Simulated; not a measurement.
# The cost of calculations on C5H6F2Ge

C5H6F2Ge (SMILES C#C[C]1(F)C[CH2][GeH]1[F]) has 14 atoms, and is taken here as neutral and with spin multiplicity 1. A run at the r²SCAN-D4/def2-SVP level (160 basis functions) finished in 4.2 s, on 4 threads of an Arm Neoverse N1.

Neighbour distances include: Ge–F 1.77 Å, Ge–C 2.02 to 2.08 Å, C–F 1.39 Å, C–C 1.20 to 1.54 Å. Single points, computed with an electronic-structure code. Hardware for each run: 4 threads of an Arm Neoverse N1.

| Method | Basis | Energy (hartree) | Wall time | Notes |
| --- | --- | --- | --- | --- |
| r²SCAN-D4 | def2-SVP (160 functions) | −2469.99102 | 4.2 s | no search from other starts |
| HF | STO-3G (59 functions) | −2438.25694 | 0.50 s |  |

No ratio is drawn from the two times, since the runs differ in settings.

The r²SCAN-D4/def2-SVP run was launched with `dft run input.yaml --threads 4 --pin off --max-ram 7830MiB --events-out events.jsonl --progress --plain --runs-dir runs`.

Times are wall-clock times, each measured once on a shared host, where other jobs can slow it. The program was a development build of December 2026, and later builds may differ in speed. Unless noted, its times include a search for a lower state from other starts. Results belong to these settings; their convergence is not shown here.
